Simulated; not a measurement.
# The cost of calculations on CH4O2Se

CH4O2Se (SMILES OC(O)[SeH]) has 8 atoms, and is taken here as neutral and with spin multiplicity 1. A run at the CCSD(T)/def2-TZVPP level (197 basis functions) finished in 96 s, on 2 threads of an Intel Xeon 6975P-C (Granite Rapids). Every run below took under five minutes.

Neighbour distances include: C–Se 2.02 Å, C–O 1.37 Å, Se–H 1.47 Å, O–H 0.96 Å. Single points, computed with an electronic-structure code. Each run used 2 threads of an Intel Xeon 6975P-C (Granite Rapids).

| Method | Basis | Energy (hartree) | Correlation energy (hartree) | HOMO–LUMO gap (eV) | Dipole (D) | Wall time | Notes |
| --- | --- | --- | --- | --- | --- | --- | --- |
| LDA | def2-TZVPP (197 functions) | −2587.72570 | – | 4.55 | – | 1.9 s |  |
| BLYP-D4 | def2-TZVPP (197 functions) | −2592.58900 | – | 4.47 | – | 2.9 s |  |
| B97M-V | def2-TZVPP (197 functions) | −2592.09707 | – | 5.15 | – | 10 s |  |
| r²SCAN-D4 | def2-TZVPP (197 functions) | −2592.47846 | – | 5.12 | 1.32 | 6.0 s | also forces |
| HSE06-D4 | def2-TZVPP (197 functions) | −2592.09290 | – | 5.89 | – | 4.4 s |  |
| LC-ωPBE | def2-TZVPP (197 functions) | −2592.14384 | – | 11.60 | – | 3.5 s |  |
| PBE0-D4 | def2-TZVPP (197 functions) | −2592.09891 | – | 6.67 | – | 4.2 s |  |
| B2PLYP | def2-TZVPP (197 functions) | −2592.07122 | – | – | – | 8.5 s | 12 frozen orbitals |
| MP2 | def2-QZVPP (380 functions) | −2591.16801 | −1.28260 | – | – | 36 s | 12 frozen orbitals |
| RPA@PBE | def2-TZVPP (197 functions) | −2591.19927 | −1.42526 | – | – | 9.5 s | 12 frozen orbitals |
| CCSD(T) | def2-TZVPP (197 functions) | −2590.81043 | −0.98130 | – | – | 96 s | 12 frozen orbitals |

On like hardware and at like settings, B2PLYP/def2-TZVPP took about 4.5 times as long as LDA/def2-TZVPP, RPA@PBE/def2-TZVPP about 5.0 times and CCSD(T)/def2-TZVPP about 50 times. No ratio to LDA/def2-TZVPP is drawn for r²SCAN-D4/def2-TZVPP or MP2/def2-QZVPP, since the runs differ in settings.

The CCSD(T)/def2-TZVPP run was launched with `dft run in.yaml --threads 2 --pin off --events-out ev --progress --plain --max-ram 4352MiB`.

Times are wall-clock times, each measured once on a host shared with other jobs, which makes it rough. The program was a development build of December 2026, and later builds may differ in speed. Unless noted, its times include a search for a lower state from other starts. The results hold for the settings shown, and need not be converged.
